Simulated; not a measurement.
How long does PBE0 take for ZnH3O2Br?

ZnH3O2Br has 7 atoms, and is taken here as neutral and with spin multiplicity 1. A geometry optimisation at the PBE0/def2-SVP level (106 basis functions) finished in 78 s, on 2 threads of an Arm Neoverse V1. Every run below took under five minutes.

Neighbour distances at the start: Zn–Br 2.38 Å, Zn–O 1.77 Å, O–H 0.96 to 0.98 Å. No bond of normal length joins ZnHOBr and H2O, which come within 2.75 Å. Geometry optimisation, run with an electronic-structure code. Settings: def2-SVP (106 functions). PBE0 took 78 s on 2 threads of an Arm Neoverse V1. Result: energy −4504.50366 hartree, dipole 3.24 D.

Neighbour distances at the start: Zn–Br 2.39 Å, Zn–O 1.79 Å, O–H 0.98 to 0.99 Å. No bond of normal length joins ZnHOBr and H2O, which come within 2.75 Å. Geometry optimisation, run with an electronic-structure code. Settings: def2-SVP (106 functions). PBE-D4 took 58 s on 2 threads of an Arm Neoverse V1. Result: energy −4504.38646 hartree, dipole 2.95 D.

The PBE0 run was launched with:
    dft run input.yaml --threads 2 --pin off --max-ram 3072MiB --backend cpu --events-out ev --progress --plain --runs-dir out

Times are wall-clock times, each measured once on a shared host, where other jobs can slow it. The program was a development build of December 2026, and later builds may differ in speed. Unless noted, its times include a search for a lower state from other starts. The results hold for the settings shown, and need not be converged.
